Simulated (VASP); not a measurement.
# MnIn11As12: results and run times by method

The system is a supercell of composition MnIn11As12. A run at the HSE06 level (24 atoms, 2×2×2 k mesh) took 77 min in VASP, with 4 MPI ranks on an Intel Xeon 6975P-C (Granite Rapids).

Cell: 24 atoms, edges of 12.851, 8.567 and 8.567 Å, angles of 60°, 27.79 Å³ per atom. Single points with forces, stress and populations, computed with VASP 6.6.1. Settings: plane waves to 350 eV with PAW (As, In_d, Mn_pv); a 2×2×2 k mesh; spin-polarised; symmetry off; total moment held. Each run used 4 MPI ranks on an Intel Xeon 6975P-C (Granite Rapids).

| Method | Pressure (GPa) | Largest force (eV/Å) | Net moment (μB) | Wall time | Notes |
| --- | --- | --- | --- | --- | --- |
| PBEsol | −0.5 | 1.050 | 2.00 | 11 min |  |
| HSE06 | 0.1 | 0.458 | 2.00 | 77 min | PRECFOCK = Fast; NKRED = 2 |

No cost ratio is given, since the runs differ in settings. The time of HSE06 includes a first step with PBE, which took 7.2 min.

Each step of the HSE06 run was launched with `mpirun -np 4 vasp_std > vasp.out`.

Each time is the wall time of a single run on a host shared with other jobs, which makes it rough. Results belong to these settings; their convergence is not shown here.
